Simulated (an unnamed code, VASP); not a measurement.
The cost of calculations on Rb2NbAgS4

The system is a crystal of composition Rb2NbAgS4. A run at the HSE06 level (16 atoms, 2×2×2 k mesh) finished in 15 min in VASP, on one NVIDIA H100 GPU and 4 MPI ranks on an AMD EPYC 7R13 (Zen 3).

Cell: 16 atoms, space group Fddd, edges of 13.691, 12.218 and 7.472 Å, angles of 84.5°, 62.6° and 32.9°, 30.17 Å³ per atom. Single points with forces and stress, run with VASP 6.6.1. Settings: no spin polarisation.

Method  Basis                              k mesh  Gap (eV)  Pressure (GPa)  Largest force (eV/Å)  Wall time  Hardware                                              Notes
r²SCAN  PAW (Ag, Nb_sv, Rb_sv, S), 550 eV  4×4×4   2.48      −0.1            0.038                 1.9 h      1 MPI rank, AMD EPYC (Zen 5)                          also fields on a grid
HSE06   PAW (Ag, Nb_sv, Rb_sv, S), 400 eV  2×2×2   3.23      −0.3            0.328                 15 min     1 × NVIDIA H100 + 4 MPI ranks, AMD EPYC 7R13 (Zen 3)  PRECFOCK = Fast
PBE0    PAW (Ag, Nb_sv, Rb_sv, S), 400 eV  2×2×2   3.99      −0.4            0.328                 49 min     4 MPI ranks, Intel Xeon Platinum 8375C (Ice Lake)     PRECFOCK = Fast

No ratio to r²SCAN is drawn for HSE06 or PBE0, since the runs differ in hardware and settings. The times of r²SCAN, HSE06 and PBE0 include a first step with PBE, which took 36 min, 2.4 min and 2.8 min.

Starting cell: 16 atoms, space group Fddd, edges of 13.586, 12.138 and 7.405 Å, angles of 84.4°, 62.8° and 32.8°, 29.60 Å³ per atom. Relaxation of cell and atoms, run with the unnamed code. Settings: plane waves to 500 eV with PAW (an earlier set); a 4×4×4 k mesh; no spin polarisation; r²SCAN. Result: relaxed volume 30.17 Å³/atom, gap 2.48 eV.

Each step of the HSE06 run was launched with:
    mpirun -np 4 vasp_std > vasp.out

Each time is the wall time of a single run on a shared host, where other jobs can slow it. Other jobs may have used the GPU too. The unnamed code was a development build of December 2026. Gaps are read on the k mesh, which can miss the band edges. The results hold for the settings shown, and need not be converged.
